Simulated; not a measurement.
What PBE and CCSD(T) cost for Si2H3SOCl2F

Si2H3SOCl2F (SMILES O[SiH2]S[Si](F)(Cl)Cl) has 10 atoms, and is taken here as neutral and with spin multiplicity 1. A run at the CCSD(T)/def2-TZVPP level (314 basis functions) needed 20 s, on one NVIDIA H100 GPU and 2 threads of an AMD EPYC 7R13 (Zen 3).

Neighbour distances include: Si–Cl 2.02 to 2.03 Å, Si–S 2.09 to 2.16 Å, Si–F 1.59 Å, Si–O 1.63 Å. Single points, computed with an electronic-structure code. Hardware for each run: one NVIDIA H100 GPU and 2 threads of an AMD EPYC 7R13 (Zen 3).

Method     Basis                       Energy (hartree)  Correlation energy (hartree)  HOMO–LUMO gap (eV)  Dipole (D)  Wall time  Notes
PBE-D4     def2-TZVPP (314 functions)  −2073.87339       –                             5.71                0.55        18 s       also forces
r²SCAN-D4  def2-TZVPP (314 functions)  −2074.67606       –                             6.37                0.59        11 s       also forces
B3LYP-D4   def2-TZVPP (314 functions)  −2074.98522       –                             7.43                0.56        15 s       also forces
PBE0-D4    def2-TZVPP (314 functions)  −2074.03585       –                             7.92                –           10 s
ωB97X-V    def2-TZVPP (314 functions)  −2074.53593       –                             12.48               –           17 s
B2PLYP     def2-TZVPP (314 functions)  −2074.15858       –                             –                   –           11 s       27 frozen orbitals
MP2        def2-QZVPP (554 functions)  −2072.33902       −1.39278                      –                   –           14 s       27 frozen orbitals
CCSD(T)    def2-TZVPP (314 functions)  −2072.26805       −1.38520                      –                   –           20 s       27 frozen orbitals

No ratio to PBE-D4/def2-TZVPP is drawn for the higher levels, because of different settings or a GPU on a shared host. A busy host probably lengthened the runs of PBE-D4/def2-TZVPP and CCSD(T)/def2-TZVPP.

The CCSD(T)/def2-TZVPP run was launched with:
    dft run in.yaml --threads 2 --pin off --events-out ev --progress --plain --max-ram 32768MiB --backend cuda --devices 0, --max-vram 18GiB

Each time is the wall time of a single run on a host shared with other jobs, which makes it rough. Other jobs may have used the GPU too. The program was a development build of December 2026, and later builds may differ in speed. Unless noted, its times include a search for a lower state from other starts. Results belong to these settings; their convergence is not shown here.
